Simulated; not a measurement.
# The cost of calculations on C2Cl2N2S2Si

C2Cl2N2S2Si has 9 atoms, and is taken here with a charge of −1 and with spin multiplicity 2. A run at the PBE0-D4/def2-TZVPD level (375 basis functions) needed 22 s, on one NVIDIA H100 GPU and 2 threads of an AMD EPYC 7R13 (Zen 3). Every run below took under a minute.

Neighbour distances: Si–Cl 2.04 Å, C–S 1.57 Å, Si–N 1.70 Å, C–N 1.20 Å. Single points, computed with an electronic-structure code. Settings: def2-TZVPD (375 functions); unrestricted; no search from other starts. Each run used one NVIDIA H100 GPU and 2 threads of an AMD EPYC 7R13 (Zen 3).

| Method | Energy (hartree) | Wall time | Notes |
| --- | --- | --- | --- |
| PBE-D4 | −2191.28862 | 9.0 s | started from an earlier run |
| CAM-B3LYP-D4 | −2192.30232 | 22 s | started from an earlier run |
| PBE0-D4 | −2191.42956 | 22 s |  |

No ratio to PBE-D4 is drawn for CAM-B3LYP-D4 or PBE0-D4, because of different settings or a start from an earlier run. The highest filled level lies above zero in at least one run, where the extra charge is then held only by the finite basis.

The PBE0-D4 run was launched with `dft run in.yaml --threads 2 --pin off --events-out ev --progress --plain --max-ram 32768MiB --backend cuda --devices 0, --max-vram 18GiB`.

Each time is the wall time of a single run on a shared host, where other jobs can slow it. Other jobs may have used the GPU too. The program was a development build of December 2026, and later builds may differ in speed. The results hold for the settings shown, and need not be converged.
